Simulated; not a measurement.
# Timings for C2H7NO: LDA, CCSD(T) and more

C2H7NO (SMILES CC(N)O) has 11 atoms, and is taken here as neutral and with spin multiplicity 1. A run at the CCSD(T)/def2-TZVPP level (222 basis functions) needed 2.2 min, on 2 threads of an Arm Neoverse V2.

Neighbour distances include: C–O 1.43 Å, C–N 1.44 Å, C–C 1.51 Å, O–H 0.96 Å. Single points, computed with an electronic-structure code. Hardware for each run: 2 threads of an Arm Neoverse V2.

| Method | Basis | Energy (hartree) | Correlation energy (hartree) | HOMO–LUMO gap (eV) | Dipole (D) | Wall time | Notes |
| --- | --- | --- | --- | --- | --- | --- | --- |
| LDA | def2-TZVPP (222 functions) | −208.74412 | – | 5.64 | – | 1.4 s |  |
| BLYP-D4 | def2-TZVPP (222 functions) | −210.42328 | – | 5.47 | – | 2.2 s |  |
| B97M-V | def2-TZVPP (222 functions) | −210.45667 | – | 6.33 | – | 12 s |  |
| r²SCAN-D4 | def2-TZVPP (222 functions) | −210.37227 | – | 6.72 | 1.50 | 6.0 s | also forces |
| HSE06-D4 | def2-TZVPP (222 functions) | −210.24166 | – | 7.24 | – | 3.1 s |  |
| LC-ωPBE | def2-TZVPP (222 functions) | −210.37031 | – | 12.95 | – | 2.8 s |  |
| PBE0-D4 | def2-TZVPP (222 functions) | −210.25335 | – | 8.02 | – | 3.0 s |  |
| PBE-QIDH | def2-TZVPP (222 functions) | −210.22132 | – | – | – | 6.0 s | 4 frozen orbitals |
| MP2 | def2-QZVPP (438 functions) | −210.08764 | −0.86788 | – | – | 27 s | 4 frozen orbitals |
| RPA@PBE | def2-TZVPP (222 functions) | −210.47183 | −1.30317 | – | – | 6.0 s | 4 frozen orbitals |
| CCSD(T) | def2-TZVPP (222 functions) | −210.08256 | −0.87305 | – | – | 2.2 min | 4 frozen orbitals |

At the same numerical settings on the same kind of machine, PBE-QIDH/def2-TZVPP took about 4.5 times as long as LDA/def2-TZVPP, RPA@PBE/def2-TZVPP about 4.5 times and CCSD(T)/def2-TZVPP about 99 times. No ratio to LDA/def2-TZVPP is drawn for r²SCAN-D4/def2-TZVPP or MP2/def2-QZVPP, since the runs differ in settings.

The CCSD(T)/def2-TZVPP run was launched with `dft run in.yaml --threads 2 --pin off --events-out ev --progress --plain --max-ram 4352MiB`.

Times are wall-clock times, each measured once on a host shared with other jobs, which makes it rough. The program was a development build of December 2026, and later builds may differ in speed. Unless noted, its times include a search for a lower state from other starts. The results hold for the settings shown, and need not be converged.
